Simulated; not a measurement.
# How long does HSE06 take for Li64O31?

The system is a supercell of composition Li64O31 with a charge of −1 per cell. A run at the HSE06 level (95 atoms, 1×1×1 shifted k mesh) needed 22 s, on one NVIDIA GB200 GPU and 8 threads of an Arm Neoverse V2. Every run below took under a minute.

Cell: 95 atoms, edges of 9.160 Å, angles of 90°, 8.09 Å³ per atom. Single point with forces, populations and analysis of states, run with an electronic-structure code. Settings: plane waves to 420 eV with PAW; a 1×1×1 shifted k mesh; spin-polarised; symmetry off. HSE06 took 22 s on one NVIDIA GB200 GPU and 8 threads of an Arm Neoverse V2. Result: gap 0.71 eV, largest force 0.361 eV/Å, net moment 1.00 μB.

At one k point in this cell, the results of HSE06 may be off.

Starting cell: 95 atoms, edges of 9.160 Å, angles of 90°, 8.09 Å³ per atom. Its atoms' positions may differ from those above. Relaxation of the atoms, run with an electronic-structure code. Further output: populations. Settings: plane waves to 420 eV with PAW; a 1×1×1 shifted k mesh; spin-polarised; symmetry off. PBEsol took 4.7 s on one NVIDIA GB200 GPU and 8 threads of an Arm Neoverse V2. Result: gap 0.25 eV, net moment 1.00 μB.

The HSE06 run was launched with `dft run in.yaml --threads 8 --pin off --max-ram 118750MiB --runs-dir r --events-out ev --progress --plain --backend cuda --devices 0, --max-vram 170GiB`.

Times are wall-clock times, each measured once on a shared host, where other jobs can slow it. Other jobs may have used the GPU too. The program was a development build of December 2026, and later builds may differ in speed. With spin, its times can include a search for a lower state. Gaps lie between the cell's highest filled and lowest empty level on the k mesh. Results belong to these settings; their convergence is not shown here.
